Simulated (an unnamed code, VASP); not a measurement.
# What r²SCAN cost for Rb2PbS2

The system is a crystal of composition Rb2PbS2. A run at the r²SCAN level (5 atoms, 6×6×6 k mesh) took 26 s in the unnamed code, on 1 thread of an Arm Neoverse V1.

Starting cell: 5 atoms, space group R-3m, edges of 8.093 Å, angles of 38.3°, 36.63 Å³ per atom. Relaxation of cell and atoms, run with VASP 6.6.1. Settings: plane waves to 500 eV with PAW (Pb_d, Rb_sv, S); a 3×3×3 k mesh; no spin polarisation; PBE with 1 MPI rank on an Intel Xeon Platinum 8481C (Sapphire Rapids). Result: relaxed volume 37.28 Å³/atom, gap 0.99 eV.

Another cell: 5 atoms, space group R-3m, edges of 10.556 Å, angles of 25.6°, 38.80 Å³ per atom. Single point with forces and stress, computed with the unnamed code. Settings: plane waves to 500 eV with PAW; a 6×6×6 k mesh; no spin polarisation. r²SCAN took 26 s on 1 thread of an Arm Neoverse V1. Result: gap 1.00 eV, pressure −0.4 GPa, largest force 0.049 eV/Å.

The r²SCAN run was launched with `dft run input.yaml --threads 1 --pin off --max-ram 2560MiB --backend cpu --events-out ev --progress --plain --runs-dir out`.

Times are wall-clock times, each measured once on a host shared with other jobs, which makes it rough. The times of the unnamed code are those of a development build of December 2026. Gaps are read on the k mesh, which can miss the band edges. Results belong to these settings; their convergence is not shown here.
